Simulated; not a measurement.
# How long does r²SCAN take for AlBSiF2?

AlBSiF2 (SMILES [F][Al]1[B]=[Si]1F) has 5 atoms, and is taken here as neutral and with spin multiplicity 1. A run at the r²SCAN-D4/def2-SVP level (78 basis functions) needed 5.1 s, on 1 thread of an AMD EPYC (Zen 3). Every run below took under ten seconds.

Neighbour distances include: Al–Si 2.56 Å, Si–F 1.65 Å, Al–F 1.68 Å, B–Si 1.81 Å. Single points, run with an electronic-structure code. Each run used 1 thread of an AMD EPYC (Zen 3).
- r²SCAN-D4 (def2-SVP, 78 functions; no search from other starts): 5.1 s; energy −755.96507 hartree, HOMO–LUMO gap 2.44 eV
- HF (STO-3G, 33 functions): 0.75 s; energy −744.86710 hartree

No ratio is drawn from the two times, since the runs differ in settings.

The r²SCAN-D4/def2-SVP run was launched with `dft run input.yaml --threads 1 --pin off --max-ram 2610MiB --events-out events.jsonl --progress --plain --runs-dir runs`.

Each time is the wall time of a single run on a shared host, where other jobs can slow it. The times of the program are those of a development build of December 2026. Unless noted, its times include a search for a lower state from other starts. The results hold for the settings shown, and need not be converged.
